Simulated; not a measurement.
# C2H9NOSi2 at 3 levels of theory: results, times and hardware

C2H9NOSi2 (SMILES C[SiH](C=O)N[SiH3]) has 15 atoms, and is taken here as neutral and with spin multiplicity 1. A run at the CCSD(T)/def2-SVP level (137 basis functions) took 11 s, on 2 threads of an Intel Xeon 6975P-C (Granite Rapids). Every run below took under a minute.

Neighbour distances include: Si–N 1.74 to 1.76 Å, Si–C 1.88 to 1.93 Å, C–O 1.21 Å, Si–H 1.49 to 1.50 Å. Single points, computed with an electronic-structure code. Each run used 2 threads of an Intel Xeon 6975P-C (Granite Rapids).
- MP2 (def2-TZVPP, 334 functions; 14 frozen orbitals): 9.3 s; energy −789.32927 hartree, correlation energy −1.02253 hartree
- CCSD(T) (def2-SVP, 137 functions; 14 frozen orbitals): 11 s; energy −788.76435 hartree, correlation energy −0.91472 hartree

No ratio is drawn from the two times, since the runs differ in settings.

Another geometry was used too. Neighbour distances include: Si–N 1.71 to 1.76 Å, Si–C 1.90 to 1.91 Å, C–O 1.21 Å, Si–H 1.46 to 1.47 Å. Single point, computed with an electronic-structure code. Settings: def2-SVP (137 functions); no search from other starts. r²SCAN-D4 took 1.9 s on 2 threads of an Intel Xeon 6975P-C (Granite Rapids). Result: energy −790.10296 hartree, HOMO–LUMO gap 3.35 eV.

The CCSD(T)/def2-SVP run was launched with `dft run input.yaml --threads 2 --pin off --max-ram 5220MiB --events-out events.jsonl --progress --plain --runs-dir runs`.

Each time is the wall time of a single run on a shared host, where other jobs can slow it. The program was a development build of December 2026, and later builds may differ in speed. Unless noted, its times include a search for a lower state from other starts. Results belong to these settings; their convergence is not shown here.
